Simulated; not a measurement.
The cost of calculations on LaH3O3

The system is a periodic cell of composition LaH3O3. A run at the r²SCAN level (14 atoms, 4×6×4 k mesh) needed 25 s, on 1 thread of an Intel Xeon 6975P-C (Granite Rapids). Every run below took under a minute.

Cell: 14 atoms, edges of 6.515, 3.833 and 6.532 Å, angles of 90°, 119.9° and 90°, 10.10 Å³ per atom. Single points with forces and stress, run with an electronic-structure code. Settings: no spin polarisation.

Method  Basis        k mesh  Gap (eV)  Pressure (GPa)  Largest force (eV/Å)  Wall time  Hardware                                             Notes
PBE     PAW, 420 eV  4×4×4   3.76      2.7             0.229                 11 s       1 thread, Intel Xeon Platinum 8259CL (Cascade Lake)
r²SCAN  PAW, 500 eV  4×6×4   4.31      0.2             0.179                 25 s       1 thread, Intel Xeon 6975P-C (Granite Rapids)        also populations and field gradients

No cost ratio is given, since the runs differ in hardware and settings.

The r²SCAN run was launched with:
    dft run input.yaml --threads 1 --pin off --max-ram 2560MiB --backend cpu --events-out ev --progress --plain --runs-dir out

Times are wall-clock times, each measured once on a shared host, where other jobs can slow it. The times of the program are those of a development build of December 2026. Gaps are read on the k mesh, which can miss the band edges. Results belong to these settings; their convergence is not shown here.
